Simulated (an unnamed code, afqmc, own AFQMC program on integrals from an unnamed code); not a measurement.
What PBE and CCSDT(Q) cost for SiH3Cl

SiH3Cl has 5 atoms, and is taken here as neutral and with spin multiplicity 1. A run at the CCSDT(Q)/cc-pVDZ level (51 basis functions) finished in 67 s in the unnamed code, on 1 thread of an Arm Neoverse V2.

Neighbour distances: Si–H 1.44 to 1.53 Å. No bond of normal length joins Cl and SiH3, which come within 1.68 Å. The geometry need not be a minimum. Single points, run with the unnamed code.

Method         Basis                    Energy (hartree)  Correlation energy (hartree)  Wall time  Hardware                                            Notes
PBE            cc-pVDZ (51 functions)   −751.03804        –                             8.0 s      1 thread, Arm Neoverse V2                           unrestricted
r²SCAN         cc-pVDZ (51 functions)   −751.31986        –                             10 s       1 thread, Arm Neoverse V2                           unrestricted
HF             cc-pVDZ (51 functions)   −750.06824        –                             2.1 s      1 thread, Arm Neoverse V2                           unrestricted
B3LYP          cc-pVDZ (51 functions)   −751.41966        –                             4.5 s      1 thread, Arm Neoverse V2                           unrestricted
PBE0           cc-pVDZ (51 functions)   −751.10016        –                             4.2 s      1 thread, Arm Neoverse V2                           unrestricted
ωB97M-V        cc-pVDZ (51 functions)   −751.31036        –                             20 s       1 thread, Arm Neoverse V2                           unrestricted
B2PLYP         cc-pVDZ (51 functions)   −751.09285        –                             6.5 s      1 thread, Arm Neoverse V2                           10 frozen orbitals; unrestricted
MP2            cc-pVDZ (51 functions)   −750.29138        −0.22314                      1.3 s      1 thread, Arm Neoverse V2                           10 frozen orbitals; unrestricted
RPA@PBE        cc-pVDZ (51 functions)   −750.48795        −0.47024                      10 s       1 thread, Arm Neoverse V2                           10 frozen orbitals; unrestricted
MRCISD+Q(2,2)  cc-pVDZ (51 functions)   −750.34697        –                             1.2 s      1 thread, Arm Neoverse V2                           frozen core
CCSD(T)        cc-pVDZ (51 functions)   −750.34256        −0.27432                      6.5 s      1 thread, Arm Neoverse V2                           10 frozen orbitals; unrestricted
CCSD(T)        cc-pVTZ (110 functions)  −750.46029        −0.36139                      4.5 s      1 × NVIDIA H100 + 2 threads, AMD EPYC 7R13 (Zen 3)  10 frozen orbitals; unrestricted
CCSDT(Q)       cc-pVDZ (51 functions)   −750.34971        −0.28147                      67 s       1 thread, Arm Neoverse V2                           10 frozen orbitals; unrestricted

No ratio to PBE/cc-pVDZ is drawn for the higher levels, because of different hardware or settings or searches for a lower state. ⟨S²⟩ of the unrestricted determinant reaches 0.89, against 0.00 for a pure spin state. CCSDT(Q)/cc-pVDZ lies 7.15 millihartree below CCSD(T)/cc-pVDZ. The T1 diagnostic reaches 0.089, so coupled cluster is less dependable here than usual. A busy host probably lengthened the run of HF/cc-pVDZ.

Another geometry was used too. Neighbour distances: Cl–H 1.45 Å, Si–H 1.53 to 1.67 Å. The geometry need not be a minimum. Single point, computed with afqmc (an in-house AFQMC program). Settings: cc-pVTZ (110 functions); 14 correlated electrons; integrals made beforehand; AFQMC/HF (phaseless, with the HF trial state; statistical error 1.05 millihartree) on one NVIDIA H100 GPU and 2 threads of an AMD EPYC 7R13 (Zen 3). Result: energy −750.48995 hartree.

The CCSDT(Q)/cc-pVDZ run was launched with:
    dft run in.yaml --threads 1 --pin off --events-out ev --progress --plain --max-ram 2393MiB

Times are wall-clock times, each measured once on a shared host, where other jobs can slow it. Other jobs may have used the GPU too. The unnamed code was a development build of December 2026, and later builds may differ in speed. Unless noted, its times include a search for a lower state from other starts. Results belong to these settings; their convergence is not shown here.
